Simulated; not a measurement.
CH6AlLiOSi at 2 levels of theory: results, times and hardware

CH6AlLiOSi has 11 atoms, and is taken here as neutral and with spin multiplicity 1. A run at the r²SCAN-D4/def2-SVP level (103 basis functions) took 1.6 s, on 2 threads of an Intel Xeon Platinum 8375C (Ice Lake).

Neighbour distances include: Al–Si 2.63 Å, Si–O 1.68 Å, Al–O 1.82 Å, Si–C 1.89 Å. No bond of normal length joins CH4AlLiOSi, H and H, which come within 0.80 Å. Single points, computed with an electronic-structure code. Each run used 2 threads of an Intel Xeon Platinum 8375C (Ice Lake).

Method     Basis                     Energy (hartree)  Wall time  Notes
r²SCAN-D4  def2-SVP (103 functions)  −656.03680        1.6 s      no search from other starts
HF         STO-3G (39 functions)     −646.70816        0.18 s

No ratio is drawn from the two times, since the runs differ in settings.

The r²SCAN-D4/def2-SVP run was launched with:
    dft run input.yaml --threads 2 --pin off --max-ram 4350MiB --events-out events.jsonl --progress --plain --runs-dir runs

Times are wall-clock times, each measured once on a host shared with other jobs, which makes it rough. The times of the program are those of a development build of December 2026. Unless noted, its times include a search for a lower state from other starts. Results belong to these settings; their convergence is not shown here.
